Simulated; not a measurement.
Rb3Zn2 at 2 levels of theory: results, times and hardware

The system is a crystal of composition Rb3Zn2. A run at the r²SCAN level (5 atoms, 6×6×6 k mesh) finished in 44 s, on 1 thread of an Arm Neoverse V1. Every run below took under five minutes.

Cell: 5 atoms, space group I4/mmm, edges of 7.234 Å, angles of 121.6°, 121.6° and 87.3°, 52.18 Å³ per atom. Single points with forces and stress, computed with an electronic-structure code. Settings: a 6×6×6 k mesh; no spin polarisation. Each one ran with 1 thread of an Arm Neoverse V1.

Method  Basis        Gap (eV)  Pressure (GPa)  Largest force (eV/Å)  Wall time  Notes
PBE     PAW, 420 eV  none      0.0             0.001                 93 s       also bands on a path, DOS, Bader charges, populations and fields on a grid
r²SCAN  PAW, 500 eV  none      −0.4            0.232                 44 s

No ratio is drawn from the two times, since the runs differ in settings.

The r²SCAN run was launched with:
    dft run input.yaml --threads 1 --pin off --max-ram 2560MiB --backend cpu --events-out ev --progress --plain --runs-dir out

Times are wall-clock times, each measured once on a shared host, where other jobs can slow it. The program was a development build of December 2026, and later builds may differ in speed. The results hold for the settings shown, and need not be converged.
